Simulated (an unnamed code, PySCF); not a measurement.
How long does CCSD(T) take for C3H5FGe?

C3H5FGe (SMILES FC1=C[CH]1[GeH3]) has 10 atoms, and is taken here as neutral and with spin multiplicity 1. A run at the CCSD(T)/def2-TZVPP level (242 basis functions) took 5.5 min in the unnamed code, on 4 threads of an Arm Neoverse N1.

Neighbour distances include: Ge–C 1.96 Å, C–F 1.30 Å, C–C 1.28 to 1.56 Å, Ge–H 1.54 Å. Single points, computed with the unnamed code. Hardware for each run: 4 threads of an Arm Neoverse N1.

Method     Basis                       Energy (hartree)  Correlation energy (hartree)  HOMO–LUMO gap (eV)  Dipole (D)  Wall time  Notes
PBE-D4     def2-TZVPP (242 functions)  −2293.57816       –                             4.91                1.11        4.2 s      also forces
r²SCAN-D4  def2-TZVPP (242 functions)  −2294.01458       –                             5.34                1.13        8.0 s      also forces
PBE0-D4    def2-TZVPP (242 functions)  −2293.64121       –                             7.06                –           4.8 s
ωB97M-V    def2-TZVPP (242 functions)  −2293.93736       –                             11.30               1.15        19 s       also forces
ωB97X-V    def2-TZVPP (242 functions)  −2293.87756       –                             11.57               –           13 s
B2PLYP     def2-TZVPP (242 functions)  −2293.60343       –                             –                   –           9.5 s      13 frozen orbitals
MP2        def2-QZVPP (467 functions)  −2292.62952       −1.30328                      –                   –           39 s       13 frozen orbitals
CCSD(T)    def2-TZVPP (242 functions)  −2292.32682       −1.05188                      –                   –           5.5 min    13 frozen orbitals

With matching settings and hardware, r²SCAN-D4/def2-TZVPP took about 1.9 times as long as PBE-D4/def2-TZVPP, and ωB97M-V/def2-TZVPP about 4.5 times. No ratio to PBE-D4/def2-TZVPP is drawn for the other higher levels, since the runs differ in settings.

Neighbour distances include: Ge–C 1.96 Å, C–F 1.30 Å, C–C 1.28 to 1.56 Å, Ge–H 1.54 Å. Single points with forces, run with PySCF 2.14.0. Hardware for each run: 1 thread of an Intel Xeon at 2.7 GHz.

Method  Basis                     Energy (hartree)  Correlation energy (hartree)  HOMO–LUMO gap (eV)  Dipole (D)  Notes
SVWN5   6-31G (73 functions)      −2288.74515       –                             5.05                1.22
HF      def2-SVP (113 functions)  −2290.75728       –                             13.62               1.28
PBE0    def2-SVP (113 functions)  −2293.12721       –                             7.23                1.09
MP2     3-21G (68 functions)      −2280.40493       −0.44297                      –                   –           13 frozen orbitals

No ratio to SVWN5/6-31G is drawn for PBE0/def2-SVP or MP2/3-21G, since the runs differ in settings.

The CCSD(T)/def2-TZVPP run was launched with:
    dft run in.yaml --threads 4 --pin off --events-out ev --progress --plain --max-ram 10444MiB

Times are wall-clock times, each measured once on a host shared with other jobs, which makes it rough. The unnamed code was a development build of December 2026, and later builds may differ in speed. Unless noted, its times include a search for a lower state from other starts. Results belong to these settings; their convergence is not shown here.
